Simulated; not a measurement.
# GeSiH8O: results and run times by method

GeSiH8O has 11 atoms, and is taken here as neutral and with spin multiplicity 1. A geometry optimisation at the r²SCANh-D4/def2-SVP level (104 basis functions) took 40 s, on 4 threads of an Arm Neoverse V1. Every run below took under a minute.

Neighbour distances at the start: Si–O 1.67 Å, Ge–H 1.52 to 1.55 Å, Si–H 1.48 to 1.49 Å, O–H 0.98 Å. No bond of normal length joins GeH4 and SiH4O, which come within 1.87 Å. Geometry optimisation, computed with an electronic-structure code. Settings: def2-SVP (104 functions). r²SCANh-D4 took 40 s on 4 threads of an Arm Neoverse V1. Result: energy −2446.03132 hartree, dipole 1.44 D.

Neighbour distances at the start: Si–O 1.69 Å, Ge–H 1.54 to 1.55 Å, Si–H 1.50 to 1.51 Å, O–H 0.99 Å. No bond of normal length joins GeH4 and SiH4O, which come within 1.87 Å. Geometry optimisation, run with an electronic-structure code. Settings: def2-SVP (104 functions). PBE-D4 took 27 s on 2 threads of an Arm Neoverse V1. Result: energy −2445.55166 hartree, dipole 1.32 D.

The r²SCANh-D4 run was launched with `dft run input.yaml --threads 4 --pin off --max-ram 5120MiB --backend cpu --events-out ev --progress --plain --runs-dir out`.

Each time is the wall time of a single run on a host shared with other jobs, which makes it rough. The program was a development build of December 2026, and later builds may differ in speed. Unless noted, its times include a search for a lower state from other starts. The results hold for the settings shown, and need not be converged.
